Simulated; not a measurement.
# C2H4F3Si: results and run times by method

C2H4F3Si (SMILES FCC[Si+](F)F) has 10 atoms, and is taken here with a charge of +1 and with spin multiplicity 1. A run at the r²SCAN-D4/def2-SVP level (108 basis functions) took 1.2 s, on 2 threads of an Intel Xeon 6975P-C (Granite Rapids). Every run below took under ten seconds.

Neighbour distances include: Si–F 1.56 Å, Si–C 1.85 Å, C–F 1.35 Å, C–C 1.56 Å. Single points, run with an electronic-structure code. Hardware for each run: 2 threads of an Intel Xeon 6975P-C (Granite Rapids).

| Method | Basis | Energy (hartree) | HOMO–LUMO gap (eV) | Wall time | Notes |
| --- | --- | --- | --- | --- | --- |
| r²SCAN-D4 | def2-SVP (108 functions) | −666.82829 | 4.17 | 1.2 s | no search from other starts |
| HF | STO-3G (38 functions) | −656.68399 | – | 0.16 s |  |

No ratio is drawn from the two times, since the runs differ in settings.

The r²SCAN-D4/def2-SVP run was launched with `dft run input.yaml --threads 2 --pin off --max-ram 4350MiB --events-out events.jsonl --progress --plain --runs-dir runs`.

Each time is the wall time of a single run on a host shared with other jobs, which makes it rough. The program was a development build of December 2026, and later builds may differ in speed. Unless noted, its times include a search for a lower state from other starts. Results belong to these settings; their convergence is not shown here.
